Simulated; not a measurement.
# The cost of calculations on C12H10F2Si

C12H10F2Si has 25 atoms, and is taken here with a charge of +1 and with spin multiplicity 2. A run at the RPA@r²SCAN/def2-SVP level (264 basis functions) took 1.7 min, on 11 threads of an AMD EPYC 7R13 (Zen 3). Every run below took under five minutes.

Neighbour distances: Si–F 1.59 Å, Si–C 1.85 Å, C–C 1.39 to 1.40 Å, C–H 1.08 to 1.09 Å. Single points, run with an electronic-structure code.

| Method | Basis | Energy (hartree) | Correlation energy (hartree) | Wall time | Hardware | Notes |
| --- | --- | --- | --- | --- | --- | --- |
| B2PLYP | pcseg-2 (594 functions) | −951.92069 | – | 56 s | 1 × NVIDIA H100 + 11 threads, AMD EPYC 7R13 (Zen 3) | 19 frozen orbitals; unrestricted; also forces |
| RPA@r²SCAN | def2-SVP (264 functions) | −950.18339 | −2.96701 | 1.7 min | 11 threads, AMD EPYC 7R13 (Zen 3) | 19 frozen orbitals; restricted open-shell; density fitting |

No cost ratio is given, since the runs differ in hardware and settings.

The RPA@r²SCAN/def2-SVP run was launched with `dft run in.yaml --threads 11 --pin off --events-out ev --progress --plain --max-ram 174080MiB --backend cpu`.

Each time is the wall time of a single run on a shared host, where other jobs can slow it. The program was a development build of December 2026, and later builds may differ in speed. Unless noted, its times include a search for a lower state from other starts. Results belong to these settings; their convergence is not shown here.
